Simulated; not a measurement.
# Ga7P7 at 2 levels of theory: results, times and hardware

Ga7P7 has 14 atoms, and is taken here with a charge of −1 and with spin multiplicity 2. A run at the PBE0-D4/def2-TZVP level (595 basis functions) finished in 9.5 s, on one NVIDIA H100 GPU and 2 threads of an AMD EPYC 7R13 (Zen 3), building on an earlier run.

Neighbour distances: Ga–Ga 2.68 to 3.02 Å, Ga–P 2.18 to 2.72 Å, P–P 2.23 Å. Single points, computed with an electronic-structure code. Settings: def2-TZVP (595 functions); unrestricted; no search from other starts; density fitting; started from an earlier run. Hardware for each run: one NVIDIA H100 GPU and 2 threads of an AMD EPYC 7R13 (Zen 3).

| Method | Energy (hartree) | Wall time |
| --- | --- | --- |
| PBE-D4 | −15860.90979 | 6.0 s |
| PBE0-D4 | −15861.33399 | 9.5 s |

No cost ratio is given, because of a start from an earlier run.

The PBE0-D4 run was launched with `dft run in.yaml --threads 2 --pin off --events-out ev --progress --plain --max-ram 22528MiB --backend cuda --devices 0, --max-vram 18GiB`.

Times are wall-clock times, each measured once on a shared host, where other jobs can slow it. Other jobs may have used the GPU too. The times of the program are those of a development build of December 2026. Results belong to these settings; their convergence is not shown here.
